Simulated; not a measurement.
# C4H7BSi at 3 levels of theory: results, times and hardware

C4H7BSi (SMILES B[SiH]1C=CC=C1) has 13 atoms, and is taken here as neutral and with spin multiplicity 1. A run at the CCSD(T)/def2-SVP level (123 basis functions) needed 8.1 s, on 2 threads of an Intel Xeon 6975P-C (Granite Rapids). Every run below took under ten seconds.

Neighbour distances include: Si–C 1.88 Å, B–Si 2.01 Å, C–C 1.36 to 1.48 Å, Si–H 1.51 Å. Single points, computed with an electronic-structure code. Hardware for each run: 2 threads of an Intel Xeon 6975P-C (Granite Rapids).
- MP2 (def2-TZVPP, 295 functions; 10 frozen orbitals): 8.7 s; energy −470.01229 hartree, correlation energy −0.84461 hartree
- CCSD(T) (def2-SVP, 123 functions; 10 frozen orbitals): 8.1 s; energy −469.65524 hartree, correlation energy −0.78753 hartree

No cost ratio is given, since the runs differ in settings.

Another geometry was used too. Neighbour distances include: Si–C 1.90 Å, B–Si 1.95 Å, C–C 1.34 to 1.45 Å, Si–H 1.48 Å. Single point, run with an electronic-structure code. Settings: def2-SVP (123 functions); no search from other starts. r²SCAN-D4 took 1.5 s on 2 threads of an Intel Xeon 6975P-C (Granite Rapids). Result: energy −470.52614 hartree, HOMO–LUMO gap 2.38 eV.

The CCSD(T)/def2-SVP run was launched with `dft run input.yaml --threads 2 --pin off --max-ram 5220MiB --events-out events.jsonl --progress --plain --runs-dir runs`.

Each time is the wall time of a single run on a host shared with other jobs, which makes it rough. The times of the program are those of a development build of December 2026. Unless noted, its times include a search for a lower state from other starts. Results belong to these settings; their convergence is not shown here.
